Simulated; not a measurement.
# C5H11Cl2In: results and run times by method

C5H11Cl2In (SMILES CC(C)(C)[CH2][In]([Cl])[Cl]) has 19 atoms, and is taken here as neutral and with spin multiplicity 1. A run at the CCSD(T)/def2-TZVPP level (443 basis functions) needed 54 s, on one NVIDIA H100 GPU and 4 threads of an AMD EPYC 7R13 (Zen 3).

Neighbour distances: In–Cl 2.33 Å, In–C 2.14 Å, C–C 1.53 Å, C–H 1.09 Å. Single points, run with an electronic-structure code. Settings: core potential. Each one ran with one NVIDIA H100 GPU and 4 threads of an AMD EPYC 7R13 (Zen 3).

| Method | Basis | Energy (hartree) | Correlation energy (hartree) | HOMO–LUMO gap (eV) | Dipole (D) | Wall time | Notes |
| --- | --- | --- | --- | --- | --- | --- | --- |
| LDA | def2-TZVPP (443 functions) | −1302.74769 | – | 4.43 | – | 3.3 s |  |
| BLYP-D4 | def2-TZVPP (443 functions) | −1307.77075 | – | 4.44 | – | 3.2 s |  |
| B97M-V | def2-TZVPP (443 functions) | −1307.68825 | – | 5.00 | – | 4.9 s |  |
| r²SCAN-D4 | def2-TZVPP (443 functions) | −1307.80533 | – | 5.03 | 4.60 | 4.3 s | also forces |
| HSE06-D4 | def2-TZVPP (443 functions) | −1307.35043 | – | 5.84 | – | 3.0 s |  |
| PBE0-D4 | def2-TZVPP (443 functions) | −1307.38080 | – | 6.60 | – | 3.8 s |  |
| r²SCAN0-D4 | def2-TZVPP (443 functions) | −1307.75247 | – | 6.90 | – | 4.5 s |  |
| B2PLYP | def2-TZVPP (443 functions) | −1307.24529 | – | – | – | 4.1 s | 19 frozen orbitals |
| MP2 | def2-QZVPP (837 functions) | −1306.03571 | −1.82816 | – | – | 11 s | 19 frozen orbitals |
| RPA@PBE | def2-TZVPP (443 functions) | −1306.56851 | −2.49132 | – | – | 4.0 s | 19 frozen orbitals |
| CCSD(T) | def2-TZVPP (443 functions) | −1305.85547 | −1.68365 | – | – | 54 s | 19 frozen orbitals |

No ratio to LDA/def2-TZVPP is drawn for the higher levels, because of different settings or a GPU on a shared host.

The CCSD(T)/def2-TZVPP run was launched with `dft run in.yaml --threads 4 --pin off --events-out ev --progress --plain --max-ram 46080MiB --backend cuda --devices 0, --max-vram 37GiB`.

Each time is the wall time of a single run on a shared host, where other jobs can slow it. Other jobs may have used the GPU too. The times of the program are those of a development build of December 2026. Unless noted, its times include a search for a lower state from other starts. The results hold for the settings shown, and need not be converged.
